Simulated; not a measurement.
# How long does CCSD(T) take for C2H7S?

C2H7S has 10 atoms, and is taken here with a charge of +1 and with spin multiplicity 1. A run at the CCSD(T)/def2-TZVPP level (202 basis functions) finished in 69 s, on 2 threads of an Intel Xeon Platinum 8259CL (Cascade Lake).

Neighbour distances: C–S 1.60 to 1.77 Å, S–H 1.35 to 1.40 Å, C–H 1.08 to 1.09 Å. Single points, run with an electronic-structure code. Settings: def2-TZVPP (202 functions). Hardware for each run: 2 threads of an Intel Xeon Platinum 8259CL (Cascade Lake).

| Method | Energy (hartree) | Correlation energy (hartree) | HOMO–LUMO gap (eV) | Wall time | Notes |
| --- | --- | --- | --- | --- | --- |
| PBE-D4 | −477.97711 | – | – | 4.2 s |  |
| r²SCAN-D4 | −478.18129 | – | – | 7.0 s |  |
| B3LYP-D4 | −478.28867 | – | – | 5.5 s |  |
| PBE0-D4 | −478.02171 | – | 6.32 | 5.5 s |  |
| ωB97M-V | −478.16821 | – | – | 14 s |  |
| CCSD(T) | −477.59804 | −0.61088 | – | 69 s | 7 frozen orbitals |

At the same numerical settings on the same kind of machine, r²SCAN-D4 took about 1.7 times as long as PBE-D4, ωB97M-V about 3.3 times and CCSD(T) about 16 times.

The CCSD(T) run was launched with `dft run in.yaml --threads 2 --pin off --events-out ev --progress --plain --max-ram 4352MiB`.

Times are wall-clock times, each measured once on a shared host, where other jobs can slow it. The program was a development build of December 2026, and later builds may differ in speed. Unless noted, its times include a search for a lower state from other starts. The results hold for the settings shown, and need not be converged.
